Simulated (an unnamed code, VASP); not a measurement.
# What r²SCAN cost for BaWN3

The system is a crystal of composition BaWN3. A relaxation of cell and atoms at the r²SCAN+rVV10 level (10 atoms, 6×6×6 k mesh) needed 2.9 min in the unnamed code, on 4 threads of an Arm Neoverse V2.

Starting cell: 10 atoms, space group R-3, edges of 6.446 Å, angles of 51.2°, 15.03 Å³ per atom. Relaxation of cell and atoms, computed with the unnamed code. Settings: plane waves to 500 eV with PAW; a 6×6×6 k mesh; no spin polarisation. r²SCAN+rVV10 took 2.9 min on 4 threads of an Arm Neoverse V2. Result: relaxed volume 15.28 Å³/atom, no gap.

The cell is the same as at the start above. Single point with forces and stress, run with VASP 6.6.1. Settings: plane waves to 600 eV with PAW (Ba_sv, N, W_sv); a 4×4×4 k mesh; no spin polarisation; PBEsol, with 1 MPI rank on an Intel Xeon. Result: gap 0.04 eV, pressure 2.0 GPa, largest force 0.183 eV/Å.

The r²SCAN+rVV10 run was launched with `dft run input.yaml --threads 4 --pin off --max-ram 4608MiB --backend cpu --events-out ev --progress --plain --runs-dir out`.

Times are wall-clock times, each measured once on a host shared with other jobs, which makes it rough. The times of the unnamed code are those of a development build of December 2026. Gaps are read on the k mesh, which can miss the band edges. The results hold for the settings shown, and need not be converged.
